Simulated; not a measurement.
# The cost of calculations on CH6AlClSi2

CH6AlClSi2 has 11 atoms, and is taken here as neutral and with spin multiplicity 1. A run at the r²SCAN-D4/def2-SVP level (116 basis functions) finished in 2.9 s, on 2 threads of an Arm Neoverse V1. Every run below took under ten seconds.

Neighbour distances include: Al–Cl 2.04 Å, Si–Si 2.33 Å, Al–Si 2.45 to 2.56 Å, Si–C 1.94 Å. Single points, computed with an electronic-structure code. Hardware for each run: 2 threads of an Arm Neoverse V1.

| Method | Basis | Energy (hartree) | Wall time | Notes |
| --- | --- | --- | --- | --- |
| r²SCAN-D4 | def2-SVP (116 functions) | −1322.77106 | 2.9 s | no search from other starts |
| HF | STO-3G (47 functions) | −1305.70032 | 0.26 s |  |

No cost ratio is given, since the runs differ in settings.

The r²SCAN-D4/def2-SVP run was launched with `dft run input.yaml --threads 2 --pin off --max-ram 4350MiB --events-out events.jsonl --progress --plain --runs-dir runs`.

Each time is the wall time of a single run on a host shared with other jobs, which makes it rough. The program was a development build of December 2026, and later builds may differ in speed. Unless noted, its times include a search for a lower state from other starts. Results belong to these settings; their convergence is not shown here.
